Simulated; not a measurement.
# CHAlGaSi at 2 levels of theory: results, times and hardware

CHAlGaSi (SMILES [Al]1[CH]2[Ga+][Si-]12) has 5 atoms, and is taken here as neutral and with spin multiplicity 2. A run at the r²SCAN-D4/def2-SVP level (87 basis functions) took 5.4 s, on 2 threads of an Arm Neoverse V1.

Neighbour distances include: Ga–Si 2.82 Å, Ga–C 2.22 Å, Al–Si 2.56 Å, Si–C 1.89 Å. Single points, run with an electronic-structure code. Settings: unrestricted. Each one ran with 2 threads of an Arm Neoverse V1.
- r²SCAN-D4 (def2-SVP, 87 functions; no search from other starts): 5.4 s; energy −2494.84629 hartree
- HF (STO-3G, 42 functions): 7.8 s; energy −2463.41811 hartree

No cost ratio is given, since the runs differ in settings. ⟨S²⟩ of the unrestricted determinant reaches 1.84, against 0.75 for a pure spin state.

The r²SCAN-D4/def2-SVP run was launched with `dft run input.yaml --threads 2 --pin off --max-ram 4350MiB --events-out events.jsonl --progress --plain --runs-dir runs`.

Each time is the wall time of a single run on a host shared with other jobs, which makes it rough. The times of the program are those of a development build of December 2026. Unless noted, its times include a search for a lower state from other starts. The results hold for the settings shown, and need not be converged.
